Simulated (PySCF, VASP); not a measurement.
# How long does G₀W₀@PBE0 take for CH3Br?

The system is CH3Br in a periodic box. A run at the G₀W₀@PBE0 level (5 atoms, 1×1×1 k mesh) needed 8.0 s in PySCF, on 2 threads of an Arm Neoverse V1, building on an earlier run.

Cell: 5 atoms, edges of 11.000, 12.000 and 11.000 Å, angles of 90°. Single points, computed with PySCF 2.14.0. Settings: Gaussian basis def2-svp (all-electron); a 1×1×1 k mesh; no spin polarisation; integrals read from an earlier run. Each run used 2 threads of an Arm Neoverse V1.
- RPA@PBE (10 frozen bands; time includes a second solve with a finite-size correction): 13 s; correlation energy −3.141 eV/atom
- G₀W₀@PBE0 (10 frozen bands): 8.0 s; gap 12.82 eV

No ratio is drawn from the two times, because of a start from an earlier run. The 12.82 eV of G₀W₀@PBE0 is a quasiparticle gap; its starting point has 8.21 eV.

Cell: 5 atoms, edges of 11.000, 12.000 and 11.000 Å, angles of 90°. Its atoms' positions may differ from those above. Single point with forces, run with VASP 6.6.1. Settings: plane waves to 720 eV with PAW (Br, C, H); a 1×1×1 k mesh; no spin polarisation. PBE result: gap 5.42 eV, largest force 1.367 eV/Å.

The forces show that the atoms are well away from equilibrium.

The G₀W₀@PBE0 run was launched with `OMP_NUM_THREADS=2 python -u run.py > log`.

Times are wall-clock times, each measured once on a host shared with other jobs, which makes it rough. Gaps lie between the cell's highest filled and lowest empty level on the k mesh. Results belong to these settings; their convergence is not shown here.
